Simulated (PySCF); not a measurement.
# The cost of calculations on C2H6OSSi2

C2H6OSSi2 (SMILES C#C[SiH](O)S[SiH3]) has 12 atoms, and is taken here as neutral and with spin multiplicity 1. An NMR calculation at the B3LYP/pcSseg-1 level (153 basis functions) took 27 s in PySCF, on 1 thread of an Arm Neoverse N1. Every run below took under a minute.

Neighbour distances include: Si–S 2.15 Å, Si–O 1.65 Å, Si–C 1.84 Å, C–C 1.22 Å. NMR calculations, run with PySCF 2.14.0 (with in-house routines). Settings: pcSseg-1 (153 functions); density fitting. Each one ran with 1 thread of an Arm Neoverse N1.
- KT2: 35 s; mean C shielding 96.4 ppm, mean H shielding 27.21 ppm, HOMO–LUMO gap 4.71 eV
- PBE: 34 s; mean C shielding 86.4 ppm, mean H shielding 27.26 ppm, HOMO–LUMO gap 4.70 eV
- B3LYP: 27 s; mean C shielding 85.0 ppm, mean H shielding 27.59 ppm, HOMO–LUMO gap 6.38 eV
- CAM-B3LYP: 36 s; mean C shielding 85.0 ppm, mean H shielding 27.56 ppm, HOMO–LUMO gap 9.21 eV
- PBE0: 27 s; mean C shielding 88.2 ppm, mean H shielding 27.40 ppm, HOMO–LUMO gap 6.80 eV

At the same numerical settings on the same kind of machine, PBE0 took about 0.80 times as long as PBE. A ratio under one can come from fewer iterations or a quieter host.

Each time is the wall time of a single run on a host shared with other jobs, which makes it rough. The results hold for the settings shown, and need not be converged.
